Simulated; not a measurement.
What PBE and MP2 cost for C7H21ClP2Pt

C7H21ClP2Pt has 32 atoms, and is taken here as neutral and with spin multiplicity 1. A run at the MP2/def2-SVP level (289 basis functions) needed 10 s, on 6 threads of an Intel Xeon at 2.7 GHz, building on an earlier run.

Neighbour distances include: Pt–Cl 2.46 Å, Pt–P 2.30 Å, Pt–C 2.05 Å, C–P 1.82 to 1.83 Å. Single points, run with an electronic-structure code. Settings: no search from other starts; core potential; started from an earlier run. Each one ran with 6 threads of an Intel Xeon at 2.7 GHz.

Method     Basis                      Energy (hartree)  Correlation energy (hartree)  HOMO–LUMO gap (eV)  Dipole (D)  Wall time  Notes
BLYP-D4    def2-TZVP (494 functions)  −1541.81477       –                             3.97                –           9.0 s
PBE-D4     def2-TZVP (494 functions)  −1541.13437       –                             3.98                –           8.5 s
r²SCAN-D4  def2-TZVP (494 functions)  −1541.77852       –                             4.40                –           14 s
B3LYP-D4   def2-TZVP (494 functions)  −1542.12869       –                             5.65                –           20 s
PBE0-D4    def2-TZVP (494 functions)  −1541.23113       –                             6.10                2.74        35 s       also forces
MP2        def2-SVP (289 functions)   −1538.10604       −1.84764                      –                   –           10 s       22 frozen orbitals

No ratio to PBE-D4/def2-TZVP is drawn for the higher levels, because of different settings or a start from an earlier run.

The MP2/def2-SVP run was launched with:
    dft run in.yaml --threads 6 --pin off --events-out ev --progress --plain --max-ram 7833MiB

Times are wall-clock times, each measured once on a host shared with other jobs, which makes it rough. The times of the program are those of a development build of December 2026. Results belong to these settings; their convergence is not shown here.
